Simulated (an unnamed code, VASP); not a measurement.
# The cost of calculations on InAl3Sb4

The system is a crystal of composition InAl3Sb4. A relaxation of cell and atoms at the r²SCAN level (8 atoms, 6×6×2 k mesh) finished in 21 min in VASP, with 1 MPI rank on an AMD EPYC (Zen 5).

Starting cell: 8 atoms, space group P3m1, edges of 4.419, 4.419 and 14.573 Å, angles of 90°, 90° and 120°, 30.81 Å³ per atom. Relaxation of cell and atoms, computed with VASP 6.6.1. Settings: plane waves to 550 eV with PAW (Al, In_d, Sb); a 6×6×2 k mesh; no spin polarisation. r²SCAN took 21 min with 1 MPI rank on an AMD EPYC (Zen 5). Result: relaxed volume 30.88 Å³/atom, gap 0.94 eV.

The time of r²SCAN includes a first relaxation with PBE, which took 6.5 min.

Starting cell: 8 atoms, space group P3m1, edges of 4.403, 4.403 and 14.492 Å, angles of 90°, 90° and 120°, 30.42 Å³ per atom. Relaxation of cell and atoms, computed with the unnamed code. Settings: plane waves to 420 eV with PAW; a 12×12×4 k mesh; no spin polarisation. PBEsol result: relaxed volume 30.44 Å³/atom, gap 0.58 eV.

Each step of the r²SCAN run was launched with `mpirun -np 1 vasp_std > vasp.out`.

Each time is the wall time of a single run on a shared host, where other jobs can slow it. Gaps are read on the k mesh, which can miss the band edges. The results hold for the settings shown, and need not be converged.
